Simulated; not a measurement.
# How long does HSE06 take for SrIn2Te4?

The system is a crystal of composition SrIn2Te4. A run at the HSE06 level (7 atoms, 4×4×4 k mesh) needed 5.7 min, on 4 threads of an Arm Neoverse V1.

Cell: 7 atoms, space group I4/m, edges of 7.127 Å, angles of 104.7°, 104.7° and 119.4°, 38.89 Å³ per atom. Single points with forces and stress, computed with an electronic-structure code. Settings: no spin polarisation.

| Method | Basis | k mesh | Gap (eV) | Pressure (GPa) | Largest force (eV/Å) | Wall time | Hardware | Notes |
| --- | --- | --- | --- | --- | --- | --- | --- | --- |
| PBE | PAW, 420 eV | 6×6×6 | 1.11 | 0.7 | 0.231 | 20 s | 4 threads, Arm Neoverse V1 | also bands on a path |
| r²SCAN | PAW, 500 eV | 4×4×4 | 1.39 | 0.0 | 0.000 | 18 s | 2 threads, Arm Neoverse V1 |  |
| HSE06 | PAW, 420 eV | 4×4×4 | 1.73 | −0.3 | 0.089 | 5.7 min | 4 threads, Arm Neoverse V1 | also bands on a path |
| PBE0 | PAW, 420 eV | 4×4×4 | 2.35 | −0.4 | 0.111 | 5.6 min | 4 threads, Arm Neoverse V1 | also bands on a path |

No ratio to PBE is drawn for r²SCAN, HSE06 or PBE0, since the runs differ in hardware or settings.

Starting cell: 7 atoms, space group I4/m, edges of 7.159 Å, angles of 104.8°, 104.8° and 119.3°, 39.45 Å³ per atom. Relaxation of cell and atoms, run with an electronic-structure code. Settings: plane waves to 500 eV with PAW; a 4×4×4 k mesh; no spin polarisation. r²SCAN took 40 s on 4 threads of an Arm Neoverse V1. Result: relaxed volume 38.89 Å³/atom, gap 1.39 eV.

The HSE06 run was launched with `dft run input.yaml --threads 4 --pin off --max-ram 5529MiB --backend cpu --events-out ev --progress --plain --runs-dir out`.

Each time is the wall time of a single run on a shared host, where other jobs can slow it. The times of the program are those of a development build of December 2026. Gaps are read on the k mesh, which can miss the band edges. The results hold for the settings shown, and need not be converged.
